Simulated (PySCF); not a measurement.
# CBr3: results and run times by method

CBr3 (SMILES Br[C-](Br)Br) has 4 atoms, and is taken here with a charge of −1 and with spin multiplicity 1. A run at the M06-2X/ma-def2-TZVP level (191 basis functions) finished in 7.1 s in PySCF, on 1 thread of an AMD EPYC 9R45 (Zen 5). Every run below took under ten seconds.

Neighbour distances: C–Br 2.05 Å. Single points, run with PySCF 2.14.0 (with in-house routines). Settings: ma-def2-TZVP (191 functions); density fitting. Each run used 1 thread of an AMD EPYC 9R45 (Zen 5).

| Method | Energy (hartree) | HOMO–LUMO gap (eV) | Wall time | Notes |
| --- | --- | --- | --- | --- |
| M06-2X | −7760.70084 | 5.96 | 7.1 s |  |
| ωB97X-D3(BJ) | −7760.40262 | 8.51 | 4.5 s | continuum solvent, toluene |

No ratio is drawn from the two times, since the runs differ in settings.

Times are wall-clock times, each measured once on a host shared with other jobs, which makes it rough. Results belong to these settings; their convergence is not shown here.
